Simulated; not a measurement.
# C6H6O2S: results and run times by method

C6H6O2S (SMILES CSc1ccc(=O)oc1) has 15 atoms, and is taken here as neutral and with spin multiplicity 1. A run at the r²SCAN-D4/def2-SVP level (160 basis functions) needed 2.0 s, on 4 threads of an Arm Neoverse V2.

Neighbour distances: C–S 1.76 to 1.81 Å, C–O 1.20 to 1.38 Å, C–C 1.35 to 1.45 Å, C–H 1.08 to 1.09 Å. Single points, computed with an electronic-structure code. Each one ran with 4 threads of an Arm Neoverse V2.

| Method | Basis | Energy (hartree) | Wall time | Notes |
| --- | --- | --- | --- | --- |
| r²SCAN-D4 | def2-SVP (160 functions) | −780.23024 | 2.0 s | no search from other starts |
| HF | STO-3G (55 functions) | −768.73832 | 0.22 s |  |

No cost ratio is given, since the runs differ in settings.

The r²SCAN-D4/def2-SVP run was launched with `dft run input.yaml --threads 4 --pin off --max-ram 7830MiB --events-out events.jsonl --progress --plain --runs-dir runs`.

Times are wall-clock times, each measured once on a host shared with other jobs, which makes it rough. The times of the program are those of a development build of December 2026. Unless noted, its times include a search for a lower state from other starts. Results belong to these settings; their convergence is not shown here.
